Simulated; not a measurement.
# What r²SCAN and CCSD(T) cost for BSi2H6O2F

BSi2H6O2F (SMILES FBO[SiH2]O[SiH3]) has 12 atoms, and is taken here as neutral and with spin multiplicity 1. A run at the CCSD(T)/def2-SVP level (122 basis functions) finished in 22 s, on 2 threads of an Arm Neoverse V2. Every run below took under a minute.

Neighbour distances include: Si–O 1.64 to 1.68 Å, B–F 1.33 Å, B–O 1.34 Å, Si–H 1.48 to 1.49 Å. Single points, run with an electronic-structure code. Each one ran with 2 threads of an Arm Neoverse V2.
- PBE0 (def2-SVPD, 185 functions; also forces): 8.7 s; energy −857.03840 hartree, HOMO–LUMO gap 8.69 eV, dipole 0.98 D
- MP2 (def2-TZVPP, 292 functions; 14 frozen orbitals): 11 s; energy −856.67278 hartree, correlation energy −1.05320 hartree
- CCSD(T) (def2-SVP, 122 functions; 14 frozen orbitals): 22 s; energy −855.94657 hartree, correlation energy −0.88993 hartree

No ratio to PBE0/def2-SVPD is drawn for MP2/def2-TZVPP or CCSD(T)/def2-SVP, since the runs differ in settings.

Another geometry was used too. Neighbour distances include: Si–O 1.61 to 1.63 Å, B–F 1.33 Å, B–O 1.30 Å, Si–H 1.45 to 1.46 Å. Single point, computed with an electronic-structure code. Settings: def2-SVP (122 functions); no search from other starts. r²SCAN-D4 took 2.9 s on 2 threads of an Arm Neoverse V2. Result: energy −857.36320 hartree, HOMO–LUMO gap 7.55 eV.

The CCSD(T)/def2-SVP run was launched with `dft run input.yaml --threads 2 --pin off --max-ram 5220MiB --events-out events.jsonl --progress --plain --runs-dir runs`.

Times are wall-clock times, each measured once on a host shared with other jobs, which makes it rough. The times of the program are those of a development build of December 2026. Unless noted, its times include a search for a lower state from other starts. The results hold for the settings shown, and need not be converged.
